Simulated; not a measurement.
# How long does B3LYP take for GaNH5OCl?

GaNH5OCl has 9 atoms, and is taken here as neutral and with spin multiplicity 1. A geometry optimisation at the B3LYP-D4/def2-SVP level (103 basis functions) finished in 36 s, on 2 threads of an Intel Xeon 6975P-C (Granite Rapids). Every run below took under a minute.

Neighbour distances at the start include: Ga–Cl 2.16 Å, Ga–O 1.79 Å, Ga–N 1.80 Å, O–H 0.97 Å. No bond of normal length joins GaNH3OCl and H2, which come within 2.22 Å. Geometry optimisation, run with an electronic-structure code. Settings: def2-SVP (103 functions). B3LYP-D4 took 36 s on 2 threads of an Intel Xeon 6975P-C (Granite Rapids). Result: energy −2517.69684 hartree, dipole 1.35 D.

Neighbour distances at the start include: Ga–Cl 2.17 Å, Ga–O 1.79 Å, Ga–N 1.82 Å, O–H 0.98 Å. No bond of normal length joins GaNH3OCl and H2, which come within 2.22 Å. Geometry optimisation, computed with an electronic-structure code. Settings: def2-SVP (103 functions). PBE-D4 took 27 s on 2 threads of an Intel Xeon Platinum 8375C (Ice Lake). Result: energy −2516.99151 hartree, dipole 1.60 D.

The B3LYP-D4 run was launched with `dft run input.yaml --threads 2 --pin off --max-ram 3072MiB --backend cpu --events-out ev --progress --plain --runs-dir out`.

Times are wall-clock times, each measured once on a shared host, where other jobs can slow it. The times of the program are those of a development build of December 2026. Unless noted, its times include a search for a lower state from other starts. Results belong to these settings; their convergence is not shown here.
